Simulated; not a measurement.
# Timings for C3H9KN: r²SCAN, CCSD(T) and more

C3H9KN (SMILES CCC[NH2+][K]) has 14 atoms, and is taken here with a charge of +1 and with spin multiplicity 1. A run at the CCSD(T)/def2-SVP level (125 basis functions) finished in 8.1 s, on 2 threads of an AMD EPYC 9R45 (Zen 5).

Neighbour distances include: K–N 2.70 Å, C–N 1.48 Å, C–C 1.52 Å, N–H 1.02 Å. Single points, computed with an electronic-structure code. Each one ran with 2 threads of an AMD EPYC 9R45 (Zen 5).

| Method | Basis | Energy (hartree) | Correlation energy (hartree) | Wall time | Notes |
| --- | --- | --- | --- | --- | --- |
| MP2 | def2-TZVPP (283 functions) | −773.29903 | −0.90692 | 4.2 s | 9 frozen orbitals |
| CCSD(T) | def2-SVP (125 functions) | −772.86237 | −0.73542 | 8.1 s | 9 frozen orbitals |

No cost ratio is given, since the runs differ in settings.

Another geometry was used too. Neighbour distances include: K–N 2.74 Å, C–N 1.47 Å, C–C 1.53 Å, N–H 1.02 Å. Single point, computed with an electronic-structure code. Settings: def2-SVP (125 functions); no search from other starts. r²SCAN-D4 took 1.3 s on 2 threads of an AMD EPYC 9R45 (Zen 5). Result: energy −773.92041 hartree.

The CCSD(T)/def2-SVP run was launched with `dft run input.yaml --threads 2 --pin off --max-ram 4350MiB --events-out events.jsonl --progress --plain --runs-dir runs`.

Each time is the wall time of a single run on a host shared with other jobs, which makes it rough. The program was a development build of December 2026, and later builds may differ in speed. Unless noted, its times include a search for a lower state from other starts. The results hold for the settings shown, and need not be converged.
